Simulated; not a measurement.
# How long does CCSD(T) take for CH3F2GeSn?

CH3F2GeSn has 8 atoms, and is taken here with a charge of +1 and with spin multiplicity 1. A run at the CCSD(T)/def2-SVP level (115 basis functions) needed 29 s, on 2 threads of an Arm Neoverse V2. Every run below took under a minute.

Neighbour distances: Sn–C 2.16 Å, Ge–F 1.81 Å, C–H 1.10 Å. No bond of normal length joins CH3Sn and GeF2, which come within 2.45 Å. Single points, computed with an electronic-structure code. Settings: core potential. Each one ran with 2 threads of an Arm Neoverse V2.
- PBE0 (def2-TZVPD, 254 functions; also forces): 16 s; energy −2530.35459 hartree, HOMO–LUMO gap 3.76 eV
- MP2 (def2-TZVPP, 233 functions; 16 frozen orbitals): 9.6 s; energy −2528.37840 hartree, correlation energy −1.19677 hartree
- CCSD(T) (def2-SVP, 115 functions; 16 frozen orbitals): 29 s; energy −2527.46623 hartree, correlation energy −0.85319 hartree

No ratio to PBE0/def2-TZVPD is drawn for MP2/def2-TZVPP or CCSD(T)/def2-SVP, since the runs differ in settings.

Another geometry was used too. Neighbour distances: Sn–C 2.23 Å, Ge–F 1.85 Å, C–H 1.11 Å. No bond of normal length joins CH3Sn and GeF2, which come within 2.85 Å. Single point, computed with an electronic-structure code. Settings: def2-SVP (115 functions); no search from other starts; core potential. r²SCAN-D4 took 2.5 s on 2 threads of an Arm Neoverse V2. Result: energy −2530.23559 hartree, HOMO–LUMO gap 2.86 eV.

The CCSD(T)/def2-SVP run was launched with `dft run input.yaml --threads 2 --pin off --max-ram 4350MiB --events-out events.jsonl --progress --plain --runs-dir runs`.

Each time is the wall time of a single run on a shared host, where other jobs can slow it. The program was a development build of December 2026, and later builds may differ in speed. Unless noted, its times include a search for a lower state from other starts. Results belong to these settings; their convergence is not shown here.
